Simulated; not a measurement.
# C3H11NPSi: results and run times by method

C3H11NPSi (SMILES C=C(C)[SiH]([NH3+])P) has 17 atoms, and is taken here with a charge of +1 and with spin multiplicity 1. A run at the CCSD(T)/def2-SVP level (147 basis functions) took 25 s, on 4 threads of an Arm Neoverse V1.

Neighbour distances include: Si–P 2.26 Å, Si–N 1.96 Å, Si–C 1.86 Å, C–C 1.35 to 1.51 Å. Single points, computed with an electronic-structure code. Each one ran with 4 threads of an Arm Neoverse V1.
- MP2 (def2-TZVPP, 362 functions; 14 frozen orbitals): 11 s; energy −805.00968 hartree, correlation energy −0.99174 hartree
- CCSD(T) (def2-SVP, 147 functions; 14 frozen orbitals): 25 s; energy −804.51634 hartree, correlation energy −0.91478 hartree

No cost ratio is given, since the runs differ in settings.

Another geometry was used too. Neighbour distances include: Si–P 2.23 Å, Si–N 1.98 Å, Si–C 1.89 Å, C–C 1.33 to 1.50 Å. Single point, run with an electronic-structure code. Settings: def2-SVP (147 functions); no search from other starts. r²SCAN-D4 took 2.0 s on 4 threads of an Arm Neoverse V1. Result: energy −805.82203 hartree.

The CCSD(T)/def2-SVP run was launched with `dft run input.yaml --threads 4 --pin off --max-ram 7830MiB --events-out events.jsonl --progress --plain --runs-dir runs`.

Times are wall-clock times, each measured once on a shared host, where other jobs can slow it. The program was a development build of December 2026, and later builds may differ in speed. Unless noted, its times include a search for a lower state from other starts. Results belong to these settings; their convergence is not shown here.
